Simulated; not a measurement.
# How long does CCSD(T) take for CH2BeBrF?

CH2BeBrF (SMILES F[CH2][Be][Br]) has 6 atoms, and is taken here as neutral and with spin multiplicity 1. A run at the CCSD(T)/def2-TZVPP level (157 basis functions) finished in 3.5 min, on 1 thread of an AMD EPYC (Zen 3). Every run below took under five minutes.

Neighbour distances: Be–Br 1.96 Å, C–F 1.41 Å, Be–C 1.69 Å, C–H 1.11 Å. Single points, computed with an electronic-structure code. Hardware for each run: 1 thread of an AMD EPYC (Zen 3).
- PBE0 (def2-TZVPD, 174 functions; also forces): 17 s; energy −2727.69729 hartree, HOMO–LUMO gap 7.54 eV, dipole 1.64 D
- CCSD(T) (def2-TZVPP, 157 functions; 11 frozen orbitals): 3.5 min; energy −2726.44641 hartree, correlation energy −0.80450 hartree

No ratio is drawn from the two times, since the runs differ in settings.

Another geometry was used too. Neighbour distances: Be–Br 1.94 Å, C–F 1.41 Å, Be–C 1.74 Å, C–H 1.09 Å. Single point, run with an electronic-structure code. Settings: def2-SVP (79 functions); no search from other starts. r²SCAN-D4 took 4.8 s on 1 thread of an AMD EPYC (Zen 3). Result: energy −2727.57454 hartree.

The CCSD(T)/def2-TZVPP run was launched with `dft run input.yaml --threads 1 --pin off --max-ram 2610MiB --events-out events.jsonl --progress --plain --runs-dir runs`.

Each time is the wall time of a single run on a host shared with other jobs, which makes it rough. The times of the program are those of a development build of December 2026. Unless noted, its times include a search for a lower state from other starts. Results belong to these settings; their convergence is not shown here.
